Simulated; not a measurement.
# C5H6N2O: results and run times by method

C5H6N2O (SMILES C=C(O)NC=CC#N) has 14 atoms, and is taken here as neutral and with spin multiplicity 1. A run at the r²SCAN-D4/def2-SVP level (142 basis functions) finished in 6.0 s, on 2 threads of an Intel Xeon at 2.5 GHz (Skylake/Cascade Lake).

Neighbour distances include: C–O 1.35 Å, C–N 1.15 to 1.40 Å, C–C 1.33 to 1.40 Å, O–H 0.97 Å. Single points, computed with an electronic-structure code. Hardware for each run: 2 threads of an Intel Xeon at 2.5 GHz (Skylake/Cascade Lake).

| Method | Basis | Energy (hartree) | HOMO–LUMO gap (eV) | Wall time | Notes |
| --- | --- | --- | --- | --- | --- |
| r²SCAN-D4 | def2-SVP (142 functions) | −378.31997 | 3.60 | 6.0 s | no search from other starts |
| HF | STO-3G (46 functions) | −371.72294 | – | 0.86 s |  |

No cost ratio is given, since the runs differ in settings.

The r²SCAN-D4/def2-SVP run was launched with `dft run input.yaml --threads 2 --pin off --max-ram 5220MiB --events-out events.jsonl --progress --plain --runs-dir runs`.

Times are wall-clock times, each measured once on a host shared with other jobs, which makes it rough. The times of the program are those of a development build of December 2026. Unless noted, its times include a search for a lower state from other starts. The results hold for the settings shown, and need not be converged.
